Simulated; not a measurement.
# How long does CCSD(T) take for C2H5ClF?

C2H5ClF has 9 atoms, and is taken here with a charge of −1 and with spin multiplicity 1. A run at the CCSD(T)/def2-TZVPPD level (250 basis functions) took 68 s, on 4 threads of a virtual AMD Turin.

Neighbour distances: C–C 1.33 Å, F–H 0.95 Å, C–H 1.08 to 1.09 Å. No bond of normal length joins Cl, C2H4 and HF, which come within 2.03 Å. Single points, computed with an electronic-structure code. Each one ran with 4 threads of a virtual AMD Turin.

| Method | Basis | Energy (hartree) | Correlation energy (hartree) | HOMO–LUMO gap (eV) | Wall time | Notes |
| --- | --- | --- | --- | --- | --- | --- |
| LDA | def2-TZVPPD (250 functions) | −636.51856 | – | – | 1.1 s |  |
| PBE-D4 | def2-TZVPPD (250 functions) | −639.02046 | – | – | 1.4 s |  |
| B97M-V | def2-TZVPPD (250 functions) | −639.25484 | – | – | 4.3 s |  |
| r²SCAN-D4 | def2-TZVPPD (250 functions) | −639.28673 | – | – | 2.3 s |  |
| HF | STO-3G (29 functions) | −630.13121 | – | – | 0.15 s |  |
| B3LYP-D4 | def2-TZVPPD (250 functions) | −639.44977 | – | – | 2.2 s |  |
| PBE0-D4 | def2-TZVPPD (250 functions) | −639.06493 | – | 4.65 | 1.8 s |  |
| ωB97M-V | def2-TZVPPD (250 functions) | −639.31343 | – | – | 5.5 s |  |
| PBE-QIDH | def2-TZVPPD (250 functions) | −638.95640 | – | – | 4.0 s | 8 frozen orbitals |
| MP2 | def2-QZVPPD (436 functions) | −638.61595 | −0.88783 | – | 13 s | 8 frozen orbitals |
| RPA@PBE | def2-TZVPPD (250 functions) | −638.99434 | −1.33119 | – | 2.9 s | 8 frozen orbitals |
| CCSD(T) | def2-TZVPPD (250 functions) | −638.60366 | −0.89496 | – | 68 s | 8 frozen orbitals |

At the same numerical settings on the same kind of machine, PBE-QIDH/def2-TZVPPD took about 2.9 times as long as PBE-D4/def2-TZVPPD, RPA@PBE/def2-TZVPPD about 2.0 times and CCSD(T)/def2-TZVPPD about 48 times. No ratio to PBE-D4/def2-TZVPPD is drawn for MP2/def2-QZVPPD, since the runs differ in settings.

The CCSD(T)/def2-TZVPPD run was launched with `dft run in.yaml --threads 4 --pin off --events-out ev --progress --plain --max-ram 9574MiB`.

Each time is the wall time of a single run on a shared host, where other jobs can slow it. The program was a development build of December 2026, and later builds may differ in speed. Unless noted, its times include a search for a lower state from other starts. The results hold for the settings shown, and need not be converged.
